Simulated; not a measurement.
# C9H10FeO2S at 6 levels of theory: results, times and hardware

C9H10FeO2S has 23 atoms, and is taken here as neutral and with spin multiplicity 3, which need not be its ground state. A run at the MP2/def2-SVP level (253 basis functions) finished in 44 s, on 6 threads of an Arm Neoverse N1, building on an earlier run.

Neighbour distances include: Fe–S 2.18 Å, Fe–C 1.75 to 2.31 Å, C–S 1.82 Å, C–O 1.17 Å. Single points, computed with an electronic-structure code. Settings: def2-SVP (253 functions); unrestricted; no search from other starts; started from an earlier run. Each one ran with 6 threads of an Arm Neoverse N1.

| Method | Energy (hartree) | Correlation energy (hartree) | Wall time | Notes |
| --- | --- | --- | --- | --- |
| PBE-D4 | −2159.78644 | – | 15 s |  |
| r²SCAN-D4 | −2160.43887 | – | 36 s |  |
| HF | −2155.51746 | – | 36 s |  |
| BHLYP-D4 | −2160.33429 | – | 44 s |  |
| PBE0-D4 | −2159.79443 | – | 27 s |  |
| MP2 | −2157.66742 | −2.14996 | 44 s | 21 frozen orbitals |

No ratio to PBE-D4 is drawn for the higher levels, because of a start from an earlier run.

The MP2 run was launched with `dft run in.yaml --threads 6 --pin off --events-out ev --progress --plain --max-ram 7833MiB`.

Each time is the wall time of a single run on a host shared with other jobs, which makes it rough. The program was a development build of December 2026, and later builds may differ in speed. Results belong to these settings; their convergence is not shown here.
